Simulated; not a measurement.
The cost of calculations on BPH2

BPH2 has 4 atoms, and is taken here as neutral and with spin multiplicity 1. A run at the CCSDT(Q)/cc-pVTZ level (92 basis functions) needed 7.0 s, on one NVIDIA H100 GPU and 2 threads of an AMD EPYC 7R13 (Zen 3). Every run below took under a minute.

Neighbour distances: B–P 1.74 Å, B–H 1.20 Å. Single points, computed with an electronic-structure code.

Method    Basis                       Energy (hartree)  Correlation energy (hartree)  Wall time  Hardware                                               Notes
PBE       cc-pVTZ (92 functions)      −367.12879        –                             4.7 s      1 thread, AMD EPYC 7R13 (Zen 3)                        unrestricted
revPBE    cc-pVTZ (92 functions)      −367.26448        –                             4.9 s      1 thread, AMD EPYC 7R13 (Zen 3)                        unrestricted
r²SCAN    cc-pVTZ (92 functions)      −367.28631        –                             11 s       1 thread, AMD EPYC 7R13 (Zen 3)                        unrestricted
HF        cc-pVTZ (92 functions)      −366.53618        –                             3.2 s      1 thread, AMD EPYC 7R13 (Zen 3)                        unrestricted
B3LYP     cc-pVTZ (92 functions)      −367.36187        –                             6.0 s      1 thread, AMD EPYC 7R13 (Zen 3)                        unrestricted
PBE0      cc-pVTZ (92 functions)      −367.16288        –                             4.0 s      1 thread, AMD EPYC 7R13 (Zen 3)                        unrestricted
ωB97M-V   cc-pVTZ (92 functions)      −367.29491        –                             12 s       1 thread, AMD EPYC 7R13 (Zen 3)                        unrestricted
B2PLYP    cc-pVTZ (92 functions)      −367.17924        –                             7.0 s      1 thread, AMD EPYC 7R13 (Zen 3)                        6 frozen orbitals; unrestricted
RPA@PBE   cc-pVTZ (92 functions)      −366.94664        −0.44756                      7.5 s      1 thread, AMD EPYC 7R13 (Zen 3)                        6 frozen orbitals; unrestricted
CCSD(T)   cc-pVTZ (92 functions)      −366.80145        −0.27847                      2.0 s      1 thread, AMD EPYC 7R13 (Zen 3)                        6 frozen orbitals
CCSD(T)   def2-QZVPP (187 functions)  −366.82197        −0.29275                      16 s       1 thread, Intel Xeon Platinum 8488C (Sapphire Rapids)  6 frozen orbitals
CCSDT(Q)  cc-pVTZ (92 functions)      −366.80382        −0.28083                      7.0 s      1 × NVIDIA H100 + 2 threads, AMD EPYC 7R13 (Zen 3)     6 frozen orbitals
CCSDTQ    6-31G (26 functions)        −366.58571        −0.13163                      9.5 s      1 thread, AMD EPYC 7R13 (Zen 3)                        6 frozen orbitals
full CI   6-31G (26 functions)        −366.58573        –                             16 s       1 × NVIDIA H100 + 2 threads, AMD EPYC 7R13 (Zen 3)     6 frozen orbitals

No ratio to PBE/cc-pVTZ is drawn for the higher levels, because of different hardware or settings or searches for a lower state. ⟨S²⟩ of the unrestricted determinant reaches 0.80, against 0.00 for a pure spin state. CCSDT(Q)/cc-pVTZ lies 2.37 millihartree below CCSD(T)/cc-pVTZ.

The CCSDT(Q)/cc-pVTZ run was launched with:
    dft run in.yaml --threads 2 --pin off --events-out ev --progress --plain --max-ram 24576MiB --backend cuda --devices 0, --max-vram 18GiB

Times are wall-clock times, each measured once on a host shared with other jobs, which makes it rough. Other jobs may have used the GPU too. The times of the program are those of a development build of December 2026. Unless noted, its times include a search for a lower state from other starts. The results hold for the settings shown, and need not be converged.
